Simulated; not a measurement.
# BSiH3O4Cl2 at 3 levels of theory: results, times and hardware

BSiH3O4Cl2 (SMILES OB(Cl)O[Si](O)(O)Cl) has 11 atoms, and is taken here as neutral and with spin multiplicity 1. A run at the CCSD(T)/def2-SVP level (139 basis functions) took 50 s, on 2 threads of an Arm Neoverse V1. Every run below took under a minute.

Neighbour distances include: Si–Cl 2.05 Å, B–Cl 1.76 Å, Si–O 1.63 to 1.65 Å, B–O 1.34 to 1.37 Å. Single points, run with an electronic-structure code. Each one ran with 2 threads of an Arm Neoverse V1.

| Method | Basis | Energy (hartree) | Correlation energy (hartree) | Wall time | Notes |
| --- | --- | --- | --- | --- | --- |
| MP2 | def2-TZVPP (323 functions) | −1535.92239 | −1.52692 | 16 s | 20 frozen orbitals |
| CCSD(T) | def2-SVP (139 functions) | −1534.79173 | −1.23600 | 50 s | 20 frozen orbitals |

No ratio is drawn from the two times, since the runs differ in settings.

Another geometry was used too. Neighbour distances include: Si–Cl 2.00 Å, B–Cl 1.74 Å, Si–O 1.61 to 1.63 Å, B–O 1.32 to 1.35 Å. Single point, run with an electronic-structure code. Settings: def2-SVP (139 functions); no search from other starts. r²SCAN-D4 took 4.2 s on 2 threads of an Arm Neoverse V1. Result: energy −1536.93148 hartree, HOMO–LUMO gap 8.32 eV.

The CCSD(T)/def2-SVP run was launched with `dft run input.yaml --threads 2 --pin off --max-ram 6090MiB --events-out events.jsonl --progress --plain --runs-dir runs`.

Each time is the wall time of a single run on a host shared with other jobs, which makes it rough. The times of the program are those of a development build of December 2026. Unless noted, its times include a search for a lower state from other starts. The results hold for the settings shown, and need not be converged.
